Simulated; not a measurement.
# Timings for SnGeH2F2: r²SCAN, CCSD(T) and more

SnGeH2F2 has 6 atoms, and is taken here as neutral and with spin multiplicity 1. A run at the CCSD(T)/def2-SVP level (96 basis functions) took 9.6 s, on 1 thread of an AMD EPYC 9R45 (Zen 5). Every run below took under ten seconds.

Neighbour distances: Sn–Ge 2.73 Å, Sn–F 1.97 to 2.27 Å, Ge–F 1.94 Å, Ge–H 1.56 Å. Single points, computed with an electronic-structure code. Settings: core potential. Each run used 1 thread of an AMD EPYC 9R45 (Zen 5).

| Method | Basis | Energy (hartree) | Correlation energy (hartree) | HOMO–LUMO gap (eV) | Dipole (D) | Wall time | Notes |
| --- | --- | --- | --- | --- | --- | --- | --- |
| PBE0 | def2-TZVPD (208 functions) | −2491.91371 | – | 4.72 | 3.20 | 6.9 s | also forces |
| MP2 | def2-TZVPP (188 functions) | −2489.98098 | −1.06619 | – | – | 4.2 s | 15 frozen orbitals |
| CCSD(T) | def2-SVP (96 functions) | −2489.11480 | −0.73058 | – | – | 9.6 s | 15 frozen orbitals |

No ratio to PBE0/def2-TZVPD is drawn for MP2/def2-TZVPP or CCSD(T)/def2-SVP, since the runs differ in settings.

Another geometry was used too. Neighbour distances: Sn–Ge 2.79 Å, Sn–F 2.06 to 2.29 Å, Ge–F 2.18 Å, Ge–H 1.56 to 1.58 Å. Single point, run with an electronic-structure code. Settings: def2-SVP (96 functions); no search from other starts; core potential. r²SCAN-D4 took 1.4 s on 1 thread of an AMD EPYC 9R45 (Zen 5). Result: energy −2491.80727 hartree, HOMO–LUMO gap 3.43 eV.

The CCSD(T)/def2-SVP run was launched with `dft run input.yaml --threads 1 --pin off --max-ram 2610MiB --events-out events.jsonl --progress --plain --runs-dir runs`.

Times are wall-clock times, each measured once on a host shared with other jobs, which makes it rough. The program was a development build of December 2026, and later builds may differ in speed. Unless noted, its times include a search for a lower state from other starts. The results hold for the settings shown, and need not be converged.
